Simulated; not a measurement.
# Timings for CsHg: PBE and r²SCAN

The system is a periodic cell of composition CsHg. A relaxation of cell and atoms at the r²SCAN level (8 atoms, 6×6×6 k mesh) took 22 min, on 1 thread of a virtual AMD Turin (Zen 5).

Starting cell: 8 atoms, space group P-1, edges of 7.259, 7.602 and 7.690 Å, angles of 107.8°, 103.6° and 91.7°, 48.78 Å³ per atom. Relaxations of cell and atoms, computed with an electronic-structure code. Settings: a 6×6×6 k mesh; no spin polarisation.

| Method | Basis | Relaxed volume (Å³/atom) | Gap (eV) | Wall time | Hardware |
| --- | --- | --- | --- | --- | --- |
| PBE-D3(BJ) | PAW, 420 eV | 47.76 | none | 13 min | 1 thread, Intel Xeon Platinum 8488C (Sapphire Rapids) |
| r²SCAN | PAW, 500 eV | 48.77 | none | 22 min | 1 thread, virtual AMD Turin (Zen 5) |

No ratio is drawn from the two times, since the runs differ in hardware and settings.

The r²SCAN run was launched with `dft run input.yaml --threads 1 --pin off --max-ram 3072MiB --backend cpu --events-out ev --progress --plain --runs-dir out`.

Times are wall-clock times, each measured once on a shared host, where other jobs can slow it. The times of the program are those of a development build of December 2026. The results hold for the settings shown, and need not be converged.
